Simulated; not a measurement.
Timings for WGa47O72: PBEsol and HSE06

The system is a supercell of composition WGa47O72 with a charge of +1 per cell. A run at the HSE06 level (120 atoms, 1×1×1 shifted k mesh) took 2.3 min, on one NVIDIA GB200 GPU and 8 threads of an Arm Neoverse V2. Every run below took under five minutes.

Cell: 120 atoms, edges of 12.277, 9.142 and 11.621 Å, angles of 90°, 103.7° and 90°, 10.56 Å³ per atom. Single point with forces, populations and analysis of states, run with an electronic-structure code. Settings: plane waves to 420 eV with PAW; a 1×1×1 shifted k mesh; spin-polarised; symmetry off. HSE06 took 2.3 min on one NVIDIA GB200 GPU and 8 threads of an Arm Neoverse V2. Result: gap 2.00 eV, largest force 0.293 eV/Å.

Starting cell: 120 atoms, edges of 12.277, 9.142 and 11.621 Å, angles of 90°, 103.7° and 90°, 10.56 Å³ per atom. Its atoms' positions may differ from those above. Relaxation of the atoms, computed with an electronic-structure code. Further output: populations. Settings: plane waves to 420 eV with PAW; a 1×1×1 shifted k mesh; no spin polarisation; symmetry off. PBEsol took 14 s on one NVIDIA GB200 GPU and 8 threads of an Arm Neoverse V2. Result: gap 0.09 eV.

The HSE06 run was launched with:
    dft run in.yaml --threads 8 --pin off --max-ram 118750MiB --runs-dir r --events-out ev --progress --plain --backend cuda --devices 0, --max-vram 170GiB

Times are wall-clock times, each measured once on a shared host, where other jobs can slow it. Other jobs may have used the GPU too. The program was a development build of December 2026, and later builds may differ in speed. With spin, its times can include a search for a lower state. Gaps lie between the cell's highest filled and lowest empty level on the k mesh. Some runs may not have reached the lowest state. Results belong to these settings; their convergence is not shown here.
